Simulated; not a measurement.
# What HF and r²SCAN cost for CH4ClSiSn

CH4ClSiSn has 8 atoms, and is taken here with a charge of +1 and with spin multiplicity 1. A run at the r²SCAN-D4/def2-SVP level (96 basis functions) needed 6.9 s, on 1 thread of an AMD EPYC (Zen 3).

Neighbour distances: Sn–C 2.30 Å, Si–Cl 2.00 Å, Si–H 1.55 Å, C–H 1.10 Å. No bond of normal length joins CH3Sn and SiHCl, which come within 3.17 Å. Single points, run with an electronic-structure code. Each one ran with 1 thread of an AMD EPYC (Zen 3).
- r²SCAN-D4 (def2-SVP, 96 functions; no search from other starts; core potential): 6.9 s; energy −1003.91890 hartree, HOMO–LUMO gap 1.02 eV
- HF (STO-3G, 54 functions): 2.6 s; energy −6742.97744 hartree

No cost ratio is given, since the runs differ in settings.

The r²SCAN-D4/def2-SVP run was launched with `dft run input.yaml --threads 1 --pin off --max-ram 2610MiB --events-out events.jsonl --progress --plain --runs-dir runs`.

Times are wall-clock times, each measured once on a host shared with other jobs, which makes it rough. The times of the program are those of a development build of December 2026. Unless noted, its times include a search for a lower state from other starts. The results hold for the settings shown, and need not be converged.
